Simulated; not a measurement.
# SnSi2H5Cl at 4 levels of theory: results, times and hardware

SnSi2H5Cl (SMILES [SiH3][SiH2][Sn][Cl]) has 9 atoms, and is taken here as neutral and with spin multiplicity 1. A run at the CCSD(T)/def2-SVP level (105 basis functions) needed 7.8 s, on 2 threads of an Intel Xeon 6975P-C (Granite Rapids).

Neighbour distances: Sn–Cl 2.42 Å, Sn–Si 2.70 Å, Si–Si 2.35 Å, Si–H 1.49 to 1.50 Å. Single points, run with an electronic-structure code. Settings: core potential. Hardware for each run: 2 threads of an Intel Xeon 6975P-C (Granite Rapids).

| Method | Basis | Energy (hartree) | Correlation energy (hartree) | HOMO–LUMO gap (eV) | Dipole (D) | Wall time | Notes |
| --- | --- | --- | --- | --- | --- | --- | --- |
| PBE0 | def2-TZVPD (233 functions) | −1256.17633 | – | 3.16 | 2.59 | 6.9 s | also forces |
| MP2 | def2-TZVPP (246 functions) | −1254.45044 | −0.74304 | – | – | 7.5 s | 19 frozen orbitals |
| CCSD(T) | def2-SVP (105 functions) | −1253.83729 | −0.50046 | – | – | 7.8 s | 19 frozen orbitals |

No ratio to PBE0/def2-TZVPD is drawn for MP2/def2-TZVPP or CCSD(T)/def2-SVP, since the runs differ in settings.

Another geometry was used too. Neighbour distances: Sn–Cl 2.38 Å, Sn–Si 2.64 Å, Si–Si 2.34 Å, Si–H 1.46 to 1.49 Å. Single point, computed with an electronic-structure code. Settings: def2-SVP (105 functions); no search from other starts; core potential. r²SCAN-D4 took 1.2 s on 2 threads of an Intel Xeon 6975P-C (Granite Rapids). Result: energy −1256.19708 hartree, HOMO–LUMO gap 1.94 eV.

The CCSD(T)/def2-SVP run was launched with `dft run input.yaml --threads 2 --pin off --max-ram 4350MiB --events-out events.jsonl --progress --plain --runs-dir runs`.

Each time is the wall time of a single run on a host shared with other jobs, which makes it rough. The times of the program are those of a development build of December 2026. Unless noted, its times include a search for a lower state from other starts. Results belong to these settings; their convergence is not shown here.
